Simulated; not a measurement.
# Timings for C4H8OS2Si: HF and r²SCAN

C4H8OS2Si (SMILES CC(=S)OC=CS[SiH3]) has 16 atoms, and is taken here as neutral and with spin multiplicity 1. A run at the r²SCAN-D4/def2-SVP level (164 basis functions) needed 2.4 s, on 4 threads of an Arm Neoverse V2.

Neighbour distances include: Si–S 2.17 Å, C–S 1.63 to 1.75 Å, C–O 1.32 to 1.36 Å, C–C 1.33 to 1.50 Å. Single points, run with an electronic-structure code. Hardware for each run: 4 threads of an Arm Neoverse V2.

| Method | Basis | Energy (hartree) | Wall time | Notes |
| --- | --- | --- | --- | --- |
| r²SCAN-D4 | def2-SVP (164 functions) | −1317.59071 | 2.4 s | no search from other starts |
| HF | STO-3G (60 functions) | −1300.02282 | 0.24 s |  |

No ratio is drawn from the two times, since the runs differ in settings.

The r²SCAN-D4/def2-SVP run was launched with `dft run input.yaml --threads 4 --pin off --max-ram 7830MiB --events-out events.jsonl --progress --plain --runs-dir runs`.

Each time is the wall time of a single run on a shared host, where other jobs can slow it. The program was a development build of December 2026, and later builds may differ in speed. Unless noted, its times include a search for a lower state from other starts. Results belong to these settings; their convergence is not shown here.
